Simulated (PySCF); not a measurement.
# How long does PBE0 take for C4H7GeNO?

C4H7GeNO (SMILES C#[C][GeH2][NH]C(C)=O) has 14 atoms, and is taken here as neutral and with spin multiplicity 1. An NMR calculation at the PBE0/pcSseg-1 level (178 basis functions) finished in 51 s in PySCF, on 1 thread of an Arm Neoverse N1. Every run below took under a minute.

Neighbour distances include: Ge–N 1.86 Å, Ge–C 1.90 Å, C–O 1.22 Å, C–N 1.37 Å. NMR calculations, computed with PySCF 2.14.0 (with in-house routines). Settings: pcSseg-1 (178 functions); density fitting. Hardware for each run: 1 thread of an Arm Neoverse N1.

| Method | Mean C shielding (ppm) | Mean H shielding (ppm) | HOMO–LUMO gap (eV) | Wall time | Notes |
| --- | --- | --- | --- | --- | --- |
| PBE0 | 88.1 | 28.16 | 7.35 | 51 s | also field gradients and fields on a grid |
| ωB97X-D | 87.4 | 28.30 | 11.05 | 50 s |  |

No ratio is drawn from the two times, since the runs differ in settings.

Times are wall-clock times, each measured once on a host shared with other jobs, which makes it rough. Results belong to these settings; their convergence is not shown here.
